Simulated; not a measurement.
# How long does r²SCAN take for PdTlN?

The system is a crystal of composition PdTlN. A run at the r²SCAN level (12 atoms, 4×6×6 k mesh) finished in 7.7 min, on 1 thread of an Arm Neoverse V2. Every run below took under ten minutes.

Cell: 12 atoms, space group Pmma, edges of 7.921, 5.554 and 5.595 Å, angles of 90°, 20.51 Å³ per atom. Single points with forces, stress, bands on a path, DOS and populations, run with an electronic-structure code. Settings: a 4×6×6 k mesh; no spin polarisation. Hardware for each run: 1 thread of an Arm Neoverse V2.

| Method | Basis | Gap (eV) | Pressure (GPa) | Largest force (eV/Å) | Wall time | Notes |
| --- | --- | --- | --- | --- | --- | --- |
| PBE | PAW, 420 eV | none | 0.0 | 0.005 | 4.3 min | also fields on a grid |
| r²SCAN | PAW, 500 eV | none | −2.3 | 0.648 | 7.7 min |  |

No ratio is drawn from the two times, since the runs differ in settings.

The r²SCAN run was launched with `dft run input.yaml --threads 1 --pin off --max-ram 2560MiB --backend cpu --events-out ev --progress --plain --runs-dir out`.

Times are wall-clock times, each measured once on a host shared with other jobs, which makes it rough. The times of the program are those of a development build of December 2026. The results hold for the settings shown, and need not be converged.
